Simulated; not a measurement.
# How long does r²SCAN take for Si2P3?

The system is a crystal of composition Si2P3. A run at the r²SCAN level (10 atoms, 12×12×2 k mesh) needed 85 s, on 1 thread of an Intel Xeon at 2.5 GHz (Skylake/Cascade Lake).

Cell: 10 atoms, space group P-3m1, edges of 3.497, 3.497 and 22.841 Å, angles of 90°, 90° and 120°, 24.19 Å³ per atom. Single points with forces and stress, computed with an electronic-structure code. Settings: no spin polarisation. Each one ran with 1 thread of an Intel Xeon at 2.5 GHz (Skylake/Cascade Lake).

| Method | Basis | k mesh | Gap (eV) | Pressure (GPa) | Largest force (eV/Å) | Wall time |
| --- | --- | --- | --- | --- | --- | --- |
| PBE | PAW, 420 eV | 6×6×1 | 1.29 | 0.1 | 0.029 | 8.6 s |
| r²SCAN | PAW, 500 eV | 12×12×2 | 1.32 | −1.3 | 0.253 | 85 s |

No ratio is drawn from the two times, since the runs differ in settings.

The r²SCAN run was launched with `dft run input.yaml --threads 1 --pin off --max-ram 2560MiB --backend cpu --events-out ev --progress --plain --runs-dir out`.

Times are wall-clock times, each measured once on a host shared with other jobs, which makes it rough. The program was a development build of December 2026, and later builds may differ in speed. Gaps are read on the k mesh, which can miss the band edges. Results belong to these settings; their convergence is not shown here.
